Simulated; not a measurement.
# C8H18AlN at 3 levels of theory: results, times and hardware

C8H18AlN has 28 atoms, and is taken here with a charge of +1 and with spin multiplicity 2. A run at the B3LYP-D4/def2-TZVP level (424 basis functions) needed 33 s, on 6 threads of an Arm Neoverse V2, building on an earlier run. Every run below took under five minutes.

Neighbour distances: Al–C 1.99 to 2.13 Å, C–N 1.16 to 1.41 Å, C–C 1.53 Å, C–H 1.10 to 1.11 Å. Single points, computed with an electronic-structure code. Settings: def2-TZVP (424 functions); unrestricted; no search from other starts. Hardware for each run: 6 threads of an Arm Neoverse V2.

| Method | Energy (hartree) | Wall time | Notes |
| --- | --- | --- | --- |
| PBE-D4 | −612.08094 | 11 s | started from an earlier run |
| B3LYP-D4 | −612.77930 | 33 s | started from an earlier run |
| PBE0-D4 | −612.14508 | 1.7 min |  |

No ratio to PBE-D4 is drawn for B3LYP-D4 or PBE0-D4, because of different settings or a start from an earlier run.

The B3LYP-D4 run was launched with `dft run in.yaml --threads 6 --pin off --events-out ev --progress --plain --max-ram 7833MiB`.

Times are wall-clock times, each measured once on a host shared with other jobs, which makes it rough. The program was a development build of December 2026, and later builds may differ in speed. Results belong to these settings; their convergence is not shown here.
